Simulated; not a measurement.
How long does CCSD(T) take for MgGa?

MgGa has 2 atoms, and is taken here with a charge of +1 and with spin multiplicity 3, which need not be its ground state. A run at the CCSD(T)/def2-QZVPP level (152 basis functions) finished in 2.0 min, on 1 thread of an Arm Neoverse V2. Every run below took under five minutes.

No bond of normal length joins Ga and Mg, which come within 3.41 Å. Single points, computed with an electronic-structure code. Settings: def2-QZVPP (152 functions). Each run used 1 thread of an Arm Neoverse V2.

Method   Energy (hartree)  Correlation energy (hartree)  Wall time  Notes
BLYP     −2124.77465       –                             14 s       unrestricted
PBE      −2124.27072       –                             12 s       unrestricted
B97M-V   −2124.26029       –                             46 s       unrestricted
r²SCAN   −2124.64102       –                             28 s       unrestricted
HF       −2122.66601       –                             23 s       unrestricted
B3LYP    −2124.75533       –                             24 s       unrestricted
PBE0     −2124.32354       –                             19 s       unrestricted
ωB97M-V  −2124.56004       –                             73 s       unrestricted
B2PLYP   −2124.15480       –                             20 s       19 frozen orbitals; unrestricted
CCSD(T)  −2122.71690       −0.05521                      2.0 min    19 frozen orbitals; restricted open-shell

No ratio to PBE is drawn for the higher levels, because of different settings or searches for a lower state.

The CCSD(T) run was launched with:
    dft run in.yaml --threads 1 --pin off --events-out ev --progress --plain --max-ram 2393MiB

Times are wall-clock times, each measured once on a host shared with other jobs, which makes it rough. The program was a development build of December 2026, and later builds may differ in speed. Unless noted, its times include a search for a lower state from other starts. Results belong to these settings; their convergence is not shown here.
